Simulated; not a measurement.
# The cost of calculations on C3H2FN3O2

C3H2FN3O2 (SMILES O=C(O)c1n[nH]c(F)n1) has 11 atoms, and is taken here as neutral and with spin multiplicity 1. A run at the CCSD(T)/def2-SVP level (136 basis functions) needed 96 s, on 2 threads of an Intel Xeon at 2.5 GHz (Skylake/Cascade Lake). Every run below took under five minutes.

Neighbour distances include: C–F 1.30 Å, C–O 1.20 to 1.33 Å, N–N 1.33 Å, C–N 1.29 to 1.36 Å. Single points, run with an electronic-structure code. Hardware for each run: 2 threads of an Intel Xeon at 2.5 GHz (Skylake/Cascade Lake).

| Method | Basis | Energy (hartree) | Correlation energy (hartree) | Wall time | Notes |
| --- | --- | --- | --- | --- | --- |
| MP2 | def2-TZVPP (307 functions) | −529.23986 | −1.75485 | 35 s | 9 frozen orbitals |
| CCSD(T) | def2-SVP (136 functions) | −528.32454 | −1.46854 | 96 s | 9 frozen orbitals |

No ratio is drawn from the two times, since the runs differ in settings.

Another geometry was used too. Neighbour distances include: C–F 1.31 Å, C–O 1.20 to 1.33 Å, N–N 1.33 Å, C–N 1.30 to 1.36 Å. Single point, computed with an electronic-structure code. Settings: def2-SVP (136 functions); no search from other starts. r²SCAN-D4 took 5.4 s on 2 threads of an Intel Xeon at 2.5 GHz (Skylake/Cascade Lake). Result: energy −529.40666 hartree, HOMO–LUMO gap 4.76 eV.

The CCSD(T)/def2-SVP run was launched with `dft run input.yaml --threads 2 --pin off --max-ram 5220MiB --events-out events.jsonl --progress --plain --runs-dir runs`.

Each time is the wall time of a single run on a shared host, where other jobs can slow it. The program was a development build of December 2026, and later builds may differ in speed. Unless noted, its times include a search for a lower state from other starts. Results belong to these settings; their convergence is not shown here.
